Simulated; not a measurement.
# Timings for CCuFS: r²SCAN, CCSD(T) and more

CCuFS (SMILES F[C]([S-])[Cu]) has 4 atoms, and is taken here with a charge of −1 and with spin multiplicity 2. A run at the CCSD(T)/def2-SVPD level (104 basis functions) took 69 s, on 2 threads of an Arm Neoverse V1.

Neighbour distances: Cu–C 1.91 Å, C–S 1.65 Å, C–F 1.37 Å. Single points, computed with an electronic-structure code. Settings: unrestricted. Each run used 2 threads of an Arm Neoverse V1.
- PBE0 (def2-TZVPD, 171 functions; also forces): 11 s; energy −2176.21664 hartree
- MP2 (def2-TZVPPD, 195 functions; 12 frozen orbitals): 38 s; energy −2175.26772 hartree, correlation energy −1.45070 hartree
- CCSD(T) (def2-SVPD, 104 functions; 12 frozen orbitals): 69 s; energy −2174.17675 hartree, correlation energy −0.88192 hartree

No ratio to PBE0/def2-TZVPD is drawn for MP2/def2-TZVPPD or CCSD(T)/def2-SVPD, since the runs differ in settings. The highest filled level lies above zero in at least one run, where the extra charge is then held only by the finite basis.

Another geometry was used too. Neighbour distances: Cu–C 1.85 Å, C–S 1.71 Å, C–F 1.46 Å. Single point, run with an electronic-structure code. Settings: def2-SVPD (104 functions); unrestricted; no search from other starts. r²SCAN-D4 took 4.5 s on 2 threads of an Arm Neoverse V1. Result: energy −2176.11627 hartree.

The CCSD(T)/def2-SVPD run was launched with `dft run input.yaml --threads 2 --pin off --max-ram 4350MiB --events-out events.jsonl --progress --plain --runs-dir runs`.

Each time is the wall time of a single run on a host shared with other jobs, which makes it rough. The times of the program are those of a development build of December 2026. Unless noted, its times include a search for a lower state from other starts. Results belong to these settings; their convergence is not shown here.
